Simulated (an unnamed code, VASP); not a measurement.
# KSbO3: results and run times by method

The system is a crystal of composition KSbO3. A relaxation of cell and atoms at the r²SCAN+rVV10 level (10 atoms, 8×8×4 k mesh) finished in 34 s in the unnamed code, on 4 threads of an AMD EPYC 9R45 (Zen 5).

Starting cell: 10 atoms, space group Cmcm, edges of 6.119, 6.119 and 7.532 Å, angles of 90°, 90° and 151.1°, 13.62 Å³ per atom. Relaxation of cell and atoms, run with the unnamed code. Settings: plane waves to 500 eV with PAW; an 8×8×4 k mesh; no spin polarisation. r²SCAN+rVV10 took 34 s on 4 threads of an AMD EPYC 9R45 (Zen 5). Result: relaxed volume 13.41 Å³/atom, gap 2.64 eV.

The cell is the same as at the start above. Single point with forces and stress, computed with VASP 6.6.1. Settings: plane waves to 600 eV with PAW (K_sv, O, Sb); a 6×6×4 k mesh; no spin polarisation; PBEsol. Result: gap 1.81 eV, pressure 0.2 GPa, largest force 0.016 eV/Å.

The r²SCAN+rVV10 run was launched with `dft run input.yaml --threads 4 --pin off --max-ram 4608MiB --backend cpu --events-out ev --progress --plain --runs-dir out`.

Times are wall-clock times, each measured once on a host shared with other jobs, which makes it rough. The unnamed code was a development build of December 2026, and later builds may differ in speed. Gaps are read on the k mesh, which can miss the band edges. Results belong to these settings; their convergence is not shown here.
